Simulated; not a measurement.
# LiC24: results and run times by method

The system is a supercell of composition LiC24 with a charge of +1 per cell. A run at the HSE06 level (25 atoms, 1×1×1 shifted k mesh) needed 2.7 s, on one NVIDIA H100 GPU and 4 threads of an AMD EPYC 7R13 (Zen 3). Every run below took under ten seconds.

Cell: 25 atoms, edges of 5.026, 5.026 and 7.539 Å, angles of 60°, 5.39 Å³ per atom. Single points with forces, populations and analysis of states, computed with an electronic-structure code. Settings: a 1×1×1 shifted k mesh; no spin polarisation; symmetry off.
- r²SCAN (plane waves to 500 eV with PAW): 3.6 s on 4 threads of an AMD EPYC 7R13 (Zen 3); gap 5.47 eV, largest force 0.111 eV/Å
- HSE06 (plane waves to 420 eV with PAW): 2.7 s on one NVIDIA H100 GPU and 4 threads of an AMD EPYC 7R13 (Zen 3); largest force 0.162 eV/Å

No ratio is drawn from the two times, since the runs differ in hardware and settings. At one k point in this cell, the results of HSE06 may be off.

The HSE06 run was launched with `dft run in.yaml --threads 4 --pin off --max-ram 42750MiB --runs-dir r --events-out ev --progress --plain --backend cuda --devices 0, --max-vram 37GiB`.

Each time is the wall time of a single run on a shared host, where other jobs can slow it. Other jobs may have used the GPU too. The times of the program are those of a development build of December 2026. Gaps lie between the cell's highest filled and lowest empty level on the k mesh. The 1×1×1 mesh is coarse, and a denser one would cost more. Results belong to these settings; their convergence is not shown here.
